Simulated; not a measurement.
What PBE and CCSD(T) cost for CH5SSi

CH5SSi has 8 atoms, and is taken here with a charge of +1 and with spin multiplicity 1. A run at the CCSD(T)/def2-TZVPP level (185 basis functions) finished in 34 s, on 2 threads of an Arm Neoverse V1. Every run below took under a minute.

Neighbour distances: Si–S 2.42 Å, Si–C 1.86 Å, S–H 1.35 Å, C–H 1.09 to 1.10 Å. Single points, computed with an electronic-structure code. Settings: def2-TZVPP (185 functions). Each one ran with 2 threads of an Arm Neoverse V1.

Method     Energy (hartree)  Correlation energy (hartree)  HOMO–LUMO gap (eV)  Wall time  Notes
PBE-D4     −728.15681        –                             –                   2.1 s
r²SCAN-D4  −728.44607        –                             –                   4.5 s
B3LYP-D4   −728.58322        –                             –                   2.6 s
PBE0-D4    −728.22131        –                             4.39                2.9 s
ωB97M-V    −728.46022        –                             –                   8.5 s
CCSD(T)    −727.51959        −0.52269                      –                   34 s       11 frozen orbitals

At the same numerical settings on the same kind of machine, r²SCAN-D4 took about 2.1 times as long as PBE-D4, ωB97M-V about 4.0 times and CCSD(T) about 16 times.

The CCSD(T) run was launched with:
    dft run in.yaml --threads 2 --pin off --events-out ev --progress --plain --max-ram 4352MiB

Each time is the wall time of a single run on a shared host, where other jobs can slow it. The program was a development build of December 2026, and later builds may differ in speed. Unless noted, its times include a search for a lower state from other starts. Results belong to these settings; their convergence is not shown here.
